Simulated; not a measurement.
# How long does HSE06 take for CuBiS2?

The system is a crystal of composition CuBiS2. A run at the HSE06 level (8 atoms, 4×4×4 k mesh) took 84 s, on one NVIDIA H100 GPU and 2 threads of an AMD EPYC 7R13 (Zen 3). Every run below took under five minutes.

Cell: 8 atoms, space group I4_1/amd, edges of 6.531 Å, angles of 129.5°, 129.5° and 74.2°, 20.23 Å³ per atom. Single points with forces, stress and bands on a path, run with an electronic-structure code. Settings: no spin polarisation.

| Method | Basis | k mesh | Gap (eV) | Pressure (GPa) | Largest force (eV/Å) | Wall time | Hardware |
| --- | --- | --- | --- | --- | --- | --- | --- |
| PBE | PAW, 420 eV | 6×6×6 | none | 1.4 | 0.080 | 15 s | 2 threads, AMD EPYC 7R13 (Zen 3) |
| r²SCAN | PAW, 500 eV | 6×6×6 | none | 0.0 | 0.000 | 21 s | 2 threads, AMD EPYC 7R13 (Zen 3) |
| HSE06 | PAW, 420 eV | 4×4×4 | 0.42 | 0.2 | 0.380 | 84 s | 1 × NVIDIA H100 + 2 threads, AMD EPYC 7R13 (Zen 3) |

No ratio to PBE is drawn for r²SCAN or HSE06, since the runs differ in hardware or settings.

Starting cell: 8 atoms, space group I4_1/amd, edges of 6.564 Å, angles of 129.4°, 129.4° and 74.4°, 20.59 Å³ per atom. Relaxation of cell and atoms, run with an electronic-structure code. Settings: plane waves to 500 eV with PAW; a 6×6×6 k mesh; no spin polarisation. r²SCAN took 97 s on 2 threads of an AMD EPYC 7R13 (Zen 3). Result: relaxed volume 20.23 Å³/atom, no gap.

The r²SCAN (relaxation) run was launched with `dft run input.yaml --threads 2 --pin off --max-ram 29491MiB --backend cpu --events-out ev --progress --plain --runs-dir out`.

Each time is the wall time of a single run on a host shared with other jobs, which makes it rough. Other jobs may have used the GPU too. The times of the program are those of a development build of December 2026. Gaps are read on the k mesh, which can miss the band edges. The results hold for the settings shown, and need not be converged.
